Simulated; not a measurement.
# Timings for C2H6CuS2: PBE, PBE0 and more

C2H6CuS2 has 11 atoms, and is taken here with a charge of −1 and with spin multiplicity 3, which need not be its ground state. A run at the PBE0-D4/def2-TZVPD level (268 basis functions) took 89 s, on 4 threads of an Arm Neoverse V2. Every run below took under five minutes.

Neighbour distances: Cu–S 2.19 Å, C–S 1.85 Å, C–H 1.11 Å. Single points, computed with an electronic-structure code. Settings: def2-TZVPD (268 functions); unrestricted; no search from other starts. Each run used 4 threads of an Arm Neoverse V2.

| Method | Energy (hartree) | Wall time | Notes |
| --- | --- | --- | --- |
| PBE-D4 | −2516.14208 | 12 s | started from an earlier run |
| r²SCAN-D4 | −2516.70496 | 52 s | started from an earlier run |
| PBE0-D4 | −2516.18967 | 89 s |  |

No ratio to PBE-D4 is drawn for r²SCAN-D4 or PBE0-D4, because of different settings or a start from an earlier run. The highest filled level lies above zero in at least one run, where the extra charge is then held only by the finite basis.

The PBE0-D4 run was launched with `dft run in.yaml --threads 4 --pin off --events-out ev --progress --plain --max-ram 4787MiB`.

Each time is the wall time of a single run on a shared host, where other jobs can slow it. The times of the program are those of a development build of December 2026. The results hold for the settings shown, and need not be converged.
